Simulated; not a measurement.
# How long does r²SCAN take for Li3GeN?

The system is a crystal of composition Li3GeN. A run at the r²SCAN level (5 atoms, 10×10×8 k mesh) took 35 s, on 1 thread of an Intel Xeon 6975P-C (Granite Rapids). Every run below took under five minutes.

Cell: 5 atoms, space group Cm, edges of 4.920, 4.920 and 4.847 Å, angles of 106.2°, 106.2° and 38°, 13.80 Å³ per atom. Single points with forces and stress, computed with an electronic-structure code. Settings: a 10×10×8 k mesh; no spin polarisation. Hardware for each run: 1 thread of an Intel Xeon 6975P-C (Granite Rapids).
- PBE (plane waves to 420 eV with PAW; also bands on a path, DOS, Bader charges, populations and fields on a grid): 89 s; no gap, pressure 0.0 GPa, largest force 0.011 eV/Å
- r²SCAN (plane waves to 500 eV with PAW): 35 s; no gap, pressure −1.2 GPa, largest force 0.368 eV/Å

No ratio is drawn from the two times, since the runs differ in settings.

The r²SCAN run was launched with `dft run input.yaml --threads 1 --pin off --max-ram 2560MiB --backend cpu --events-out ev --progress --plain --runs-dir out`.

Times are wall-clock times, each measured once on a shared host, where other jobs can slow it. The times of the program are those of a development build of December 2026. Results belong to these settings; their convergence is not shown here.
